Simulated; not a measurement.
# W12S23I: results and run times by method

The system is a supercell of composition W12S23I with a charge of +1 per cell. A run at the r²SCAN level (36 atoms, 4×3×2 k mesh) needed 1.8 min, on 4 threads of an Intel Xeon Platinum 8375C (Ice Lake).

Starting cell: 36 atoms, edges of 6.360, 9.540 and 12.500 Å, angles of 90°, 90° and 120°, 18.24 Å³ per atom. Relaxation of the atoms, run with an electronic-structure code. Further output: populations, fields on a grid and field gradients. Settings: plane waves to 420 eV with PAW; a 4×3×2 k mesh; no spin polarisation. PBE took 6.3 min on 4 threads of an Arm Neoverse V2. Result: gap 0.67 eV.

Cell: 36 atoms, edges of 6.360, 9.540 and 12.500 Å, angles of 90°, 90° and 120°, 18.24 Å³ per atom. Its atoms' positions may differ from those above. Single point with forces, stress, populations and field gradients, computed with an electronic-structure code. Settings: plane waves to 500 eV with PAW; a 4×3×2 k mesh; no spin polarisation. r²SCAN took 1.8 min on 4 threads of an Intel Xeon Platinum 8375C (Ice Lake). Result: gap 0.76 eV, largest force 0.279 eV/Å.

The r²SCAN run was launched with `dft run input.yaml --threads 4 --pin off --max-ram 8192MiB --backend cpu --events-out ev --progress --plain --runs-dir out`.

Times are wall-clock times, each measured once on a host shared with other jobs, which makes it rough. The times of the program are those of a development build of December 2026. Gaps lie between the cell's highest filled and lowest empty level on the k mesh. Results belong to these settings; their convergence is not shown here.
